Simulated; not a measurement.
# What PBE and RPA@PBE cost for C10H10ClF13Si

C10H10ClF13Si (SMILES C[Si](C)(Cl)CCC(F)(F)C(F)(F)C(F)(F)C(F)(F)C(F)(F)C(F)(F)F) has 35 atoms, and is taken here as neutral and with spin multiplicity 1. A run at the RPA@PBE/def2-SVP level (408 basis functions) finished in 23 s, on one NVIDIA H100 GPU and 2 threads of an AMD EPYC 7R13 (Zen 3), building on an earlier run. Every run below took under a minute.

Neighbour distances include: Si–Cl 2.09 Å, Si–C 1.87 to 1.88 Å, C–F 1.33 to 1.36 Å, C–C 1.52 to 1.56 Å. Single points, run with an electronic-structure code. Settings: no search from other starts. Each one ran with one NVIDIA H100 GPU and 2 threads of an AMD EPYC 7R13 (Zen 3).

| Method | Basis | Energy (hartree) | Correlation energy (hartree) | HOMO–LUMO gap (eV) | Dipole (D) | Wall time | Notes |
| --- | --- | --- | --- | --- | --- | --- | --- |
| LDA | def2-TZVP (847 functions) | −2421.24516 | – | 6.10 | – | 20 s | density fitting; started from an earlier run |
| PBE-D4 | def2-TZVP (847 functions) | −2433.56780 | – | 6.38 | 2.53 | 16 s | density fitting; started from an earlier run; also forces |
| r²SCAN-D4 | def2-TZVP (847 functions) | −2434.80535 | – | 6.98 | 2.65 | 19 s | density fitting; started from an earlier run; also forces |
| HF | def2-SVPD (630 functions) | −2424.24947 | – | – | 3.01 | 24 s | density fitting; also forces |
| B3LYP-D4 | def2-TZVP (847 functions) | −2435.65336 | – | 8.35 | – | 21 s | density fitting; started from an earlier run |
| BHLYP-D4 | def2-TZVP (847 functions) | −2434.90468 | – | 10.94 | – | 23 s | density fitting; started from an earlier run |
| PBE0-D4 | def2-TZVP (847 functions) | −2433.65751 | – | 8.85 | – | 15 s | density fitting; started from an earlier run |
| MP2 | def2-SVP (408 functions) | −2428.10348 | −3.95572 | – | – | 19 s | 33 frozen orbitals; started from an earlier run |
| RPA@PBE | def2-SVP (408 functions) | −2429.84839 | −5.93693 | – | – | 23 s | 33 frozen orbitals; started from an earlier run |

No ratio to PBE-D4/def2-TZVP is drawn for the higher levels, because of different settings or a start from an earlier run. A busy host probably lengthened these runs.

The RPA@PBE/def2-SVP run was launched with `dft run in.yaml --threads 2 --pin off --events-out ev --progress --plain --max-ram 32768MiB --backend cuda --devices 0, --max-vram 18GiB`.

Times are wall-clock times, each measured once on a host shared with other jobs, which makes it rough. Other jobs may have used the GPU too. The program was a development build of December 2026, and later builds may differ in speed. Results belong to these settings; their convergence is not shown here.
